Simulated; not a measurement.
Timings for Cs4Cl4: PBE, MP2 and more

Cs4Cl4 has 8 atoms, and is taken here as neutral and with spin multiplicity 3, which need not be its ground state. A run at the MP2/def2-TZVP level (264 basis functions) finished in 51 s, on 4 threads of an Arm Neoverse N1, building on an earlier run. Every run below took under five minutes.

Neighbour distances: Cs–Cs 4.65 to 4.99 Å, Cs–Cl 3.26 to 3.54 Å. Single points, run with an electronic-structure code. Settings: def2-TZVP (264 functions); unrestricted; no search from other starts; core potential; started from an earlier run. Each one ran with 4 threads of an Arm Neoverse N1.

Method     Energy (hartree)  Correlation energy (hartree)  Wall time  Notes
PBE-D4     −1921.09510       –                             26 s
B97M-V     −1921.39851       –                             2.3 min
r²SCAN-D4  −1921.74011       –                             68 s
LC-ωPBE    −1921.38452       –                             94 s
PBE0-D4    −1921.20906       –                             50 s
MP2        −1919.00786       −1.20174                      51 s       20 frozen orbitals

No ratio to PBE-D4 is drawn for the higher levels, because of a start from an earlier run.

The MP2 run was launched with:
    dft run in.yaml --threads 4 --pin off --events-out ev --progress --plain --max-ram 8704MiB

Each time is the wall time of a single run on a shared host, where other jobs can slow it. The times of the program are those of a development build of December 2026. The results hold for the settings shown, and need not be converged.
